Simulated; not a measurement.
Timings for Ga3H3I6: PBE, MP2 and more

Ga3H3I6 has 12 atoms, and is taken here as neutral and with spin multiplicity 1. A run at the MP2/def2-SVP level (267 basis functions) took 9.5 s, on 4 threads of an AMD EPYC 9R45 (Zen 5), building on an earlier run.

Neighbour distances: Ga–I 2.50 Å, Ga–H 1.72 Å. Single points, computed with an electronic-structure code. Hardware for each run: 4 threads of an AMD EPYC 9R45 (Zen 5).

Method        Basis                      Energy (hartree)  Correlation energy (hartree)  HOMO–LUMO gap (eV)  Dipole (D)  Wall time  Notes
PBE-D4        def2-SVP (267 functions)   −7561.23764       –                             2.84                –           2.8 s      no search from other starts; core potential; started from an earlier run
r²SCAN-D4     def2-SVP (267 functions)   −7562.86100       –                             3.23                0.05        6.5 s      no search from other starts; core potential; started from an earlier run; also forces
HF            STO-3G (219 functions)     −46808.91020      –                             10.89               –           7.0 s      no search from other starts
B3LYP-D3(BJ)  STO-3G (219 functions)     −46825.83366      –                             –                   0.08        21 s       no search from other starts; also forces
PBE0-D4       def2-SVP (267 functions)   −7561.52082       –                             4.64                –           7.5 s      no search from other starts; core potential; started from an earlier run
PBE0-DH       def2-SVPD (348 functions)  −7560.59589       –                             –                   –           66 s       51 frozen orbitals; core potential; also forces
MP2           def2-SVP (267 functions)   −7552.37514       −1.36576                      –                   –           9.5 s      51 frozen orbitals; no search from other starts; core potential; started from an earlier run

No ratio to PBE-D4/def2-SVP is drawn for the higher levels, because of different settings or a start from an earlier run.

The MP2/def2-SVP run was launched with:
    dft run in.yaml --threads 4 --pin off --events-out ev --progress --plain --max-ram 6963MiB

Each time is the wall time of a single run on a shared host, where other jobs can slow it. The times of the program are those of a development build of December 2026. Unless noted, its times include a search for a lower state from other starts. Results belong to these settings; their convergence is not shown here.
